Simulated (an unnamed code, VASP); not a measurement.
# The cost of calculations on RhSn2

The system is a crystal of composition RhSn2. A run at the r²SCAN level (6 atoms, 4×4×4 shifted k mesh) finished in 7.9 min in VASP, with 1 MPI rank on an AMD EPYC 7R13 (Zen 3).

Starting cell: 6 atoms, space group I4/mcm, edges of 5.426 Å, angles of 106.5°, 106.5° and 115.5°, 20.32 Å³ per atom. Relaxation of cell and atoms, computed with the unnamed code. Settings: plane waves to 420 eV with PAW; a 10×10×10 k mesh; no spin polarisation; PBE. Result: relaxed volume 20.25 Å³/atom, no gap.

Another cell: 6 atoms, space group I4/mcm, edges of 5.410 Å, angles of 106.3°, 106.3° and 116.1°, 20.11 Å³ per atom. Single point with forces, stress and populations, computed with VASP 6.6.1. Settings: plane waves to 550 eV with PAW (Rh_pv, Sn_d); a 4×4×4 shifted k mesh; spin-polarised. r²SCAN took 7.9 min with 1 MPI rank on an AMD EPYC 7R13 (Zen 3). Result: no gap, pressure −2.3 GPa, largest force 0.166 eV/Å.

The time of r²SCAN includes a first step with PBE, which took 1.8 min.

Each step of the r²SCAN run was launched with `mpirun -np 1 vasp_std > vasp.out`.

Each time is the wall time of a single run on a shared host, where other jobs can slow it. The results hold for the settings shown, and need not be converged.
